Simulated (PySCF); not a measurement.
# Timings for C8H5NO4: PBE, B3LYP and more

C8H5NO4 (SMILES O=Cc1cc(C=O)cc([N+](=O)[O-])c1) has 18 atoms, and is taken here as neutral and with spin multiplicity 1. An NMR calculation at the B3LYP/pcSseg-1 level (246 basis functions) took 73 s in PySCF, on 1 thread of an Intel Xeon Platinum 8259CL (Cascade Lake). Every run below took under five minutes.

Neighbour distances include: N–O 1.21 Å, C–O 1.20 Å, C–N 1.45 Å, C–C 1.39 to 1.48 Å. NMR calculations, run with PySCF 2.14.0 (with in-house routines). Settings: pcSseg-1 (246 functions); density fitting. Each one ran with 1 thread of an Intel Xeon Platinum 8259CL (Cascade Lake).

| Method | Mean C shielding (ppm) | Mean H shielding (ppm) | HOMO–LUMO gap (eV) | Wall time |
| --- | --- | --- | --- | --- |
| PBE | 29.1 | 22.02 | 2.53 | 2.1 min |
| B3LYP | 25.4 | 22.21 | 4.59 | 73 s |
| PBE0 | 31.2 | 21.98 | 5.04 | 67 s |

With matching settings and hardware, PBE0 took about 0.54 times as long as PBE. A ratio under one can come from fewer iterations or a quieter host.

Times are wall-clock times, each measured once on a shared host, where other jobs can slow it. Results belong to these settings; their convergence is not shown here.
